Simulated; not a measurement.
# What HF and r²SCAN cost for C3H3F3S

C3H3F3S (SMILES FC(F)C1SC1F) has 10 atoms, and is taken here as neutral and with spin multiplicity 1. A run at the r²SCAN-D4/def2-SVP level (117 basis functions) needed 1.8 s, on 2 threads of an Intel Xeon Platinum 8488C (Sapphire Rapids). Every run below took under ten seconds.

Neighbour distances: C–S 1.80 Å, C–F 1.34 to 1.36 Å, C–C 1.49 to 1.52 Å, C–H 1.09 to 1.10 Å. Single points, computed with an electronic-structure code. Each run used 2 threads of an Intel Xeon Platinum 8488C (Sapphire Rapids).

| Method | Basis | Energy (hartree) | Wall time | Notes |
| --- | --- | --- | --- | --- |
| r²SCAN-D4 | def2-SVP (117 functions) | −813.14865 | 1.8 s | no search from other starts |
| HF | STO-3G (42 functions) | −801.21311 | 0.28 s |  |

No cost ratio is given, since the runs differ in settings.

The r²SCAN-D4/def2-SVP run was launched with `dft run input.yaml --threads 2 --pin off --max-ram 4350MiB --events-out events.jsonl --progress --plain --runs-dir runs`.

Times are wall-clock times, each measured once on a host shared with other jobs, which makes it rough. The times of the program are those of a development build of December 2026. Unless noted, its times include a search for a lower state from other starts. The results hold for the settings shown, and need not be converged.
